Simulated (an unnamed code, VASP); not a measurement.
# How long does r²SCAN take for Mo3Se2S4?

The system is a crystal of composition Mo3Se2S4. A relaxation of cell and atoms at the r²SCAN+rVV10 level (9 atoms, 6×6×8 k mesh) needed 3.9 h in VASP, with 1 MPI rank on an AMD EPYC (Zen 5).

Starting cell: 9 atoms, space group P-62m, edges of 7.655, 7.655 and 3.068 Å, angles of 90°, 90° and 120°, 17.30 Å³ per atom. Relaxation of cell and atoms, run with VASP 6.6.1. Settings: plane waves to 550 eV with PAW (Mo_sv, S, Se); a 6×6×8 k mesh; no spin polarisation. r²SCAN+rVV10 took 3.9 h with 1 MPI rank on an AMD EPYC (Zen 5). Result: relaxed volume 18.03 Å³/atom, no gap.

The time of r²SCAN+rVV10 includes a first relaxation with PBE, which took 28 min.

Starting cell: 9 atoms, space group P-62m, edges of 7.840, 7.840 and 4.935 Å, angles of 90°, 90° and 120°, 29.19 Å³ per atom. Relaxation of cell and atoms, run with the unnamed code. Settings: plane waves to 420 eV with PAW; a 6×6×4 k mesh; no spin polarisation; PBEsol. Result: relaxed volume 17.30 Å³/atom, no gap.

Each step of the r²SCAN+rVV10 run was launched with `mpirun -np 1 vasp_std > vasp.out`.

Each time is the wall time of a single run on a shared host, where other jobs can slow it. The unnamed code was a development build of December 2026. Results belong to these settings; their convergence is not shown here.
